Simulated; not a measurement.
# How long does CCSD(T) take for CH5NO2Zn?

CH5NO2Zn (SMILES N[CH](O)[Zn][OH]) has 10 atoms, and is taken here as neutral and with spin multiplicity 1. A run at the CCSD(T)/def2-TZVPP level (258 basis functions) took 5.2 min, on 4 threads of an Arm Neoverse V1. Every run below took under ten minutes.

Neighbour distances include: Zn–O 1.78 Å, Zn–C 1.97 Å, C–O 1.43 Å, C–N 1.44 Å. Single points, run with an electronic-structure code. Hardware for each run: 4 threads of an Arm Neoverse V1.

| Method | Basis | Energy (hartree) | Correlation energy (hartree) | HOMO–LUMO gap (eV) | Dipole (D) | Wall time | Notes |
| --- | --- | --- | --- | --- | --- | --- | --- |
| LDA | def2-TZVPP (258 functions) | −2021.03946 | – | 4.14 | – | 1.6 s |  |
| revPBE-D4 | def2-TZVPP (258 functions) | −2025.64159 | – | 4.16 | – | 2.4 s |  |
| B97M-V | def2-TZVPP (258 functions) | −2025.39928 | – | 4.48 | – | 12 s |  |
| r²SCAN-D4 | def2-TZVPP (258 functions) | −2025.67671 | – | 4.70 | 1.40 | 6.5 s | also forces |
| HSE06-D4 | def2-TZVPP (258 functions) | −2025.28699 | – | 5.46 | – | 4.4 s |  |
| PBE0-D4 | def2-TZVPP (258 functions) | −2025.30061 | – | 6.22 | – | 4.1 s |  |
| r²SCAN0-D4 | def2-TZVPP (258 functions) | −2025.59875 | – | 6.60 | – | 6.5 s |  |
| B2PLYP | def2-TZVPP (258 functions) | −2025.36149 | – | – | – | 7.5 s | 13 frozen orbitals |
| MP2 | def2-QZVPP (478 functions) | −2024.38762 | −1.49049 | – | – | 26 s | 13 frozen orbitals |
| RPA@PBE | def2-TZVPP (258 functions) | −2024.74920 | −1.99452 | – | – | 8.5 s | 13 frozen orbitals |
| CCSD(T) | def2-TZVPP (258 functions) | −2024.24608 | −1.40332 | – | – | 5.2 min | 13 frozen orbitals |

At the same numerical settings on the same kind of machine, B2PLYP/def2-TZVPP took about 4.8 times as long as LDA/def2-TZVPP, RPA@PBE/def2-TZVPP about 5.5 times and CCSD(T)/def2-TZVPP about 200 times. No ratio to LDA/def2-TZVPP is drawn for r²SCAN-D4/def2-TZVPP or MP2/def2-QZVPP, since the runs differ in settings.

The CCSD(T)/def2-TZVPP run was launched with `dft run in.yaml --threads 4 --pin off --events-out ev --progress --plain --max-ram 10444MiB`.

Each time is the wall time of a single run on a host shared with other jobs, which makes it rough. The times of the program are those of a development build of December 2026. Unless noted, its times include a search for a lower state from other starts. The results hold for the settings shown, and need not be converged.
